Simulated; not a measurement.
# The cost of calculations on TiBr2Cl2

TiBr2Cl2 (SMILES [Cl][Ti]([Cl])([Br])[Br]) has 5 atoms, and is taken here as neutral and with spin multiplicity 1. A run at the CCSD(T)/def2-TZVPP level (244 basis functions) finished in 64 s, on 4 threads of an Arm Neoverse V1. Every run below took under five minutes.

Neighbour distances: Ti–Br 2.32 Å, Ti–Cl 2.16 Å. Single points, run with an electronic-structure code. Hardware for each run: 4 threads of an Arm Neoverse V1.

| Method | Basis | Energy (hartree) | Correlation energy (hartree) | HOMO–LUMO gap (eV) | Dipole (D) | Wall time | Notes |
| --- | --- | --- | --- | --- | --- | --- | --- |
| LDA | def2-TZVPP (244 functions) | −6906.39680 | – | 3.12 | – | 2.1 s |  |
| BLYP-D4 | def2-TZVPP (244 functions) | −6918.59609 | – | 3.13 | – | 3.8 s |  |
| B97M-V | def2-TZVPP (244 functions) | −6917.11930 | – | 3.57 | – | 15 s |  |
| r²SCAN-D4 | def2-TZVPP (244 functions) | −6918.38749 | – | 3.50 | 0.17 | 11 s | also forces |
| CAM-B3LYP-D4 | def2-TZVPP (244 functions) | −6918.79019 | – | 7.46 | – | 9.5 s |  |
| HSE06-D4 | def2-TZVPP (244 functions) | −6917.37585 | – | 4.42 | – | 9.5 s |  |
| PBE0-D4 | def2-TZVPP (244 functions) | −6917.39010 | – | 5.19 | – | 8.5 s |  |
| B2PLYP | def2-TZVPP (244 functions) | −6917.30750 | – | – | – | 13 s | 33 frozen orbitals |
| MP2 | def2-QZVPP (411 functions) | −6914.74349 | −2.08765 | – | – | 33 s | 33 frozen orbitals |
| RPA@PBE | def2-TZVPP (244 functions) | −6914.48802 | −2.09548 | – | – | 9.0 s | 33 frozen orbitals |
| CCSD(T) | def2-TZVPP (244 functions) | −6913.98025 | −1.46417 | – | – | 64 s | 33 frozen orbitals |

At the same numerical settings on the same kind of machine, B2PLYP/def2-TZVPP took about 6.3 times as long as LDA/def2-TZVPP, RPA@PBE/def2-TZVPP about 4.4 times and CCSD(T)/def2-TZVPP about 31 times. No ratio to LDA/def2-TZVPP is drawn for r²SCAN-D4/def2-TZVPP or MP2/def2-QZVPP, since the runs differ in settings.

Another geometry was used too. Neighbour distances: Ti–Br 2.33 Å, Ti–Cl 2.17 Å. Single points, computed with an electronic-structure code. Settings: no search from other starts; started from an earlier run.

| Method | Basis | Energy (hartree) | Correlation energy (hartree) | HOMO–LUMO gap (eV) | Dipole (D) | Wall time | Hardware | Notes |
| --- | --- | --- | --- | --- | --- | --- | --- | --- |
| PBE-D4 | def2-TZVP (215 functions) | −6917.14166 | – | 3.11 | 0.24 | 4.8 s | 2 threads, AMD EPYC 7R13 (Zen 3) | also forces |
| CCSD(T) | def2-SVP (131 functions) | −6912.54419 | −1.10738 | – | – | 8.0 s | 1 × NVIDIA H100 + 2 threads, AMD EPYC 7R13 (Zen 3) | 33 frozen orbitals |

No ratio is drawn from the two times, since the runs differ in hardware and settings.

The CCSD(T)/def2-TZVPP run was launched with `dft run in.yaml --threads 4 --pin off --events-out ev --progress --plain --max-ram 11315MiB`.

Each time is the wall time of a single run on a shared host, where other jobs can slow it. Other jobs may have used the GPU too. The program was a development build of December 2026, and later builds may differ in speed. Unless noted, its times include a search for a lower state from other starts. The results hold for the settings shown, and need not be converged.
